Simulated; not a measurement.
C5H11BO at 2 levels of theory: results, times and hardware

C5H11BO (SMILES OB1CCCCC1) has 18 atoms, and is taken here as neutral and with spin multiplicity 3, which need not be its ground state. A run at the PBE0/def2-SVPD level (231 basis functions) finished in 13 s, on 4 threads of an Arm Neoverse V1. Every run below took under a minute.

Neighbour distances include: B–O 1.36 Å, C–C 1.53 to 1.54 Å, B–C 1.58 Å, O–H 0.97 Å. Single point, computed with an electronic-structure code. Settings: def2-SVPD (231 functions); unrestricted. PBE0 took 13 s on 4 threads of an Arm Neoverse V1. Result: energy −296.53757 hartree.

Another geometry was used too. Neighbour distances include: B–O 1.34 Å, C–C 1.53 Å, B–C 1.59 to 1.60 Å, O–H 0.96 Å. Single point, computed with an electronic-structure code. Settings: def2-SVP (153 functions); unrestricted; no search from other starts. r²SCAN-D4 took 5.4 s on 4 threads of an Arm Neoverse V1. Result: energy −296.69965 hartree.

The PBE0/def2-SVPD run was launched with:
    dft run input.yaml --threads 4 --pin off --max-ram 7830MiB --events-out events.jsonl --progress --plain --runs-dir runs

Each time is the wall time of a single run on a shared host, where other jobs can slow it. The times of the program are those of a development build of December 2026. Unless noted, its times include a search for a lower state from other starts. The results hold for the settings shown, and need not be converged.
